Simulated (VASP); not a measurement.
Na4MgScP3O12: results and run times by method

The system is a periodic cell of composition Na4MgScP3O12. A run at the r²SCAN level (42 atoms, 3×3×3 k mesh) finished in 4.1 min in VASP, on one NVIDIA H100 GPU and 1 MPI rank on an Intel Xeon Platinum 8481C (Sapphire Rapids).

Cell: 42 atoms, space group R3c, edges of 9.059 Å, angles of 60.1°, 12.54 Å³ per atom. Single points with forces, stress and field gradients, computed with VASP 6.6.1. Settings: plane waves to 520 eV with PAW (Mg, Na_pv, O, P, Sc_sv); a 3×3×3 k mesh; no spin polarisation. Each run used one NVIDIA H100 GPU and 1 MPI rank on an Intel Xeon Platinum 8481C (Sapphire Rapids).

Method  Gap (eV)  Pressure (GPa)  Largest force (eV/Å)  Wall time
PBE     4.54      −0.4            0.372                 94 s
r²SCAN  5.16      −5.3            0.855                 4.1 min

No cost ratio is given, because of a GPU on a shared host. The gap is 0.62 eV wider with r²SCAN than with PBE. The time of r²SCAN includes a first step with PBE, which took 64 s.

Each step of the r²SCAN run was launched with:
    mpirun -np 1 vasp_std > vasp.out

Times are wall-clock times, each measured once on a host shared with other jobs, which makes it rough. Other jobs may have used the GPU too. Gaps are read on the k mesh, which can miss the band edges. Results belong to these settings; their convergence is not shown here.
